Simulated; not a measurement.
# Timings for NaLi3S2: PBEsol and r²SCAN

The system is a periodic cell of composition NaLi3S2. A run at the r²SCAN level (96 atoms, 1×1×1 shifted k mesh) finished in 23 s, on one NVIDIA H100 GPU and 4 threads of an AMD EPYC 7R13 (Zen 3). Every run below took under a minute.

Cell: 96 atoms, space group P1, edges of 11.820 Å, angles of 90°, 17.20 Å³ per atom. Single point with forces, populations, fields on a grid and analysis of states, run with an electronic-structure code. Settings: plane waves to 500 eV with PAW; a 1×1×1 shifted k mesh; no spin polarisation; symmetry off. r²SCAN took 23 s on one NVIDIA H100 GPU and 4 threads of an AMD EPYC 7R13 (Zen 3). Result: gap 4.44 eV, largest force 0.072 eV/Å.

Starting cell: 96 atoms, space group P1, edges of 11.735 Å, angles of 90°, 16.84 Å³ per atom. Relaxation of the atoms and part of the cell, computed with an electronic-structure code. Further output: populations. Settings: plane waves to 420 eV with PAW; a 1×1×1 shifted k mesh; no spin polarisation; symmetry off. PBEsol took 34 s on one NVIDIA H100 GPU and 4 threads of an AMD EPYC 7R13 (Zen 3). Result: relaxed volume 17.20 Å³/atom, gap 3.82 eV.

The r²SCAN run was launched with `dft run in.yaml --threads 4 --pin off --max-ram 61750MiB --runs-dir r --events-out ev --progress --plain --backend cuda --devices 0, --max-vram 37GiB`.

Times are wall-clock times, each measured once on a shared host, where other jobs can slow it. Other jobs may have used the GPU too. The times of the program are those of a development build of December 2026. Gaps are read on the k mesh, which can miss the band edges. The results hold for the settings shown, and need not be converged.
